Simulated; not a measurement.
What r²SCAN and PBE0 cost for C7H5P

C7H5P (SMILES P#Cc1ccccc1) has 13 atoms, and is taken here as neutral and with spin multiplicity 3, which need not be its ground state. A run at the PBE0/def2-SVPD level (204 basis functions) needed 11 s, on 4 threads of an Arm Neoverse V1. Every run below took under a minute.

Neighbour distances: C–P 1.55 Å, C–C 1.39 to 1.42 Å, C–H 1.09 Å. Single point, run with an electronic-structure code. Settings: def2-SVPD (204 functions); unrestricted. PBE0 took 11 s on 4 threads of an Arm Neoverse V1. Result: energy −610.21971 hartree.

Another geometry was used too. Neighbour distances: C–P 1.56 Å, C–C 1.38 to 1.40 Å, C–H 1.08 Å. Single point, run with an electronic-structure code. Settings: def2-SVP (141 functions); unrestricted; no search from other starts. r²SCAN-D4 took 4.2 s on 4 threads of an Arm Neoverse V1. Result: energy −610.48201 hartree.

The PBE0/def2-SVPD run was launched with:
    dft run input.yaml --threads 4 --pin off --max-ram 7830MiB --events-out events.jsonl --progress --plain --runs-dir runs

Each time is the wall time of a single run on a host shared with other jobs, which makes it rough. The times of the program are those of a development build of December 2026. Unless noted, its times include a search for a lower state from other starts. Results belong to these settings; their convergence is not shown here.
